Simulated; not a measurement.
What PBE and PBE0 cost for TcO3F

TcO3F has 5 atoms, and is taken here as neutral and with spin multiplicity 3, which need not be its ground state. A run at the PBE0-D4/def2-TZVP level (164 basis functions) needed 20 s, on 2 threads of an Arm Neoverse V1. Every run below took under a minute.

Neighbour distances: Tc–F 1.83 Å, Tc–O 1.67 Å. Single points, computed with an electronic-structure code. Settings: def2-TZVP (164 functions); unrestricted; no search from other starts; core potential. Each one ran with 2 threads of an Arm Neoverse V1.

Method     Energy (hartree)  Wall time  Notes
PBE-D4     −406.20530        13 s       started from an earlier run
r²SCAN-D4  −406.36762        31 s       started from an earlier run
PBE0-D4    −406.09162        20 s

No ratio to PBE-D4 is drawn for r²SCAN-D4 or PBE0-D4, because of different settings or a start from an earlier run.

The PBE0-D4 run was launched with:
    dft run in.yaml --threads 2 --pin off --events-out ev --progress --plain --max-ram 4352MiB

Each time is the wall time of a single run on a shared host, where other jobs can slow it. The program was a development build of December 2026, and later builds may differ in speed. The results hold for the settings shown, and need not be converged.
